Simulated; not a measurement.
C5H8 at 2 levels of theory: results, times and hardware

C5H8 (SMILES C[C]1[CH+]CC1) has 13 atoms, and is taken here with a charge of +1 and with spin multiplicity 2. A run at the r²SCAN-D4/def2-SVP level (110 basis functions) took 3.6 s, on 2 threads of an Arm Neoverse V1.

Neighbour distances: C–C 1.40 to 1.55 Å, C–H 1.08 to 1.10 Å. Single points, run with an electronic-structure code. Settings: unrestricted. Each one ran with 2 threads of an Arm Neoverse V1.

Method     Basis                     Energy (hartree)  Wall time  Notes
r²SCAN-D4  def2-SVP (110 functions)  −194.71281        3.6 s      no search from other starts
HF         STO-3G (33 functions)     −191.39829        0.18 s

No cost ratio is given, since the runs differ in settings.

The r²SCAN-D4/def2-SVP run was launched with:
    dft run input.yaml --threads 2 --pin off --max-ram 4350MiB --events-out events.jsonl --progress --plain --runs-dir runs

Times are wall-clock times, each measured once on a host shared with other jobs, which makes it rough. The times of the program are those of a development build of December 2026. Unless noted, its times include a search for a lower state from other starts. Results belong to these settings; their convergence is not shown here.
